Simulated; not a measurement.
La3Ta2: results and run times by method

The system is a crystal of composition La3Ta2. A run at the r²SCAN level (5 atoms, 6×6×6 k mesh) needed 37 s, on 1 thread of an Intel Xeon Platinum 8259CL (Cascade Lake). Every run below took under five minutes.

Starting cell: 10 atoms, space group P2_1/m, edges of 7.172, 4.849 and 8.545 Å, angles of 90°, 100.4° and 90°, 29.23 Å³ per atom. Relaxation of cell and atoms, run with an electronic-structure code. Settings: plane waves to 420 eV with PAW; a 6×6×4 k mesh; no spin polarisation. PBE took 3.0 min on 3 threads of an Intel Xeon Platinum 8259CL (Cascade Lake). Result: relaxed volume 29.24 Å³/atom, no gap.

Another cell: 5 atoms, space group P-3m1, edges of 5.152, 5.152 and 6.371 Å, angles of 90°, 90° and 120°, 29.28 Å³ per atom. Single point with forces and stress, run with an electronic-structure code. Settings: plane waves to 500 eV with PAW; a 6×6×6 k mesh; no spin polarisation. r²SCAN took 37 s on 1 thread of an Intel Xeon Platinum 8259CL (Cascade Lake). Result: no gap, pressure −0.8 GPa, largest force 0.231 eV/Å.

The r²SCAN run was launched with:
    dft run input.yaml --threads 1 --pin off --max-ram 2560MiB --backend cpu --events-out ev --progress --plain --runs-dir out

Each time is the wall time of a single run on a host shared with other jobs, which makes it rough. The program was a development build of December 2026, and later builds may differ in speed. Results belong to these settings; their convergence is not shown here.
